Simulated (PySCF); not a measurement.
# What WP04 and PBE0 cost for C6H14O2S

C6H14O2S (SMILES CCCS(=O)(=O)CCC) has 23 atoms, and is taken here as neutral and with spin multiplicity 1. An NMR calculation at the PBE0/pcSseg-1 level (230 basis functions) finished in 45 s in PySCF, on 1 thread of an Intel Xeon Platinum 8488C (Sapphire Rapids). Every run below took under a minute.

Neighbour distances: S–O 1.46 to 1.47 Å, C–S 1.80 Å, C–C 1.52 Å, C–H 1.10 Å. NMR calculations, computed with PySCF 2.14.0 (with in-house routines). Settings: pcSseg-1 (230 functions); density fitting. Each run used 1 thread of an Intel Xeon Platinum 8488C (Sapphire Rapids).
- PBE0 (continuum solvent, methanol): 45 s; mean C shielding 154.1 ppm, mean H shielding 29.40 ppm, HOMO–LUMO gap 9.14 eV
- WP04 (continuum solvent, chloroform): 46 s; mean C shielding 139.8 ppm, mean H shielding 29.73 ppm, HOMO–LUMO gap 8.47 eV
- ωB97X-D (continuum solvent, chloroform): 58 s; mean C shielding 154.2 ppm, mean H shielding 29.57 ppm, HOMO–LUMO gap 12.73 eV

No ratio to PBE0 is drawn for WP04 or ωB97X-D, since the runs differ in settings.

Times are wall-clock times, each measured once on a shared host, where other jobs can slow it. The results hold for the settings shown, and need not be converged.
